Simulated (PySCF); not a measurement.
What KT2 and PBE0 cost for C4H3FSe

C4H3FSe (SMILES Fc1cc[se]c1) has 9 atoms, and is taken here as neutral and with spin multiplicity 1. An NMR calculation at the PBE0/pcSseg-1 level (141 basis functions) finished in 13 s in PySCF, on 1 thread of an Intel Xeon Platinum 8581C (Emerald Rapids). Every run below took under a minute.

Neighbour distances: C–Se 1.85 Å, C–F 1.34 Å, C–C 1.36 to 1.42 Å, C–H 1.07 to 1.08 Å. NMR calculations, computed with PySCF 2.14.0 (with in-house routines). Settings: pcSseg-1 (141 functions); density fitting. Each run used 1 thread of an Intel Xeon Platinum 8581C (Emerald Rapids).

Method  Mean C shielding (ppm)  Mean H shielding (ppm)  HOMO–LUMO gap (eV)  Wall time  Notes
KT2     59.0                    24.68                   4.25                11 s
PBE0    48.9                    24.48                   6.11                13 s       also field gradients

No ratio is drawn from the two times, since the runs differ in settings.

Each time is the wall time of a single run on a host shared with other jobs, which makes it rough. Results belong to these settings; their convergence is not shown here.
